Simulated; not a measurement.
# The cost of calculations on C4H7

C4H7 (SMILES C[C-]=CC) has 11 atoms, and is taken here with a charge of −1 and with spin multiplicity 1. A run at the r²SCAN-D4/def2-SVPD level (136 basis functions) needed 1.7 s, on 2 threads of an Arm Neoverse V2.

Neighbour distances: C–C 1.33 to 1.54 Å, C–H 1.09 to 1.11 Å. Single points, computed with an electronic-structure code. Hardware for each run: 2 threads of an Arm Neoverse V2.
- r²SCAN-D4 (def2-SVPD, 136 functions; no search from other starts): 1.7 s; energy −156.33784 hartree
- HF (STO-3G, 27 functions): 0.08 s; energy −153.40800 hartree

No cost ratio is given, since the runs differ in settings.

The r²SCAN-D4/def2-SVPD run was launched with `dft run input.yaml --threads 2 --pin off --max-ram 4350MiB --events-out events.jsonl --progress --plain --runs-dir runs`.

Each time is the wall time of a single run on a host shared with other jobs, which makes it rough. The times of the program are those of a development build of December 2026. Unless noted, its times include a search for a lower state from other starts. Results belong to these settings; their convergence is not shown here.
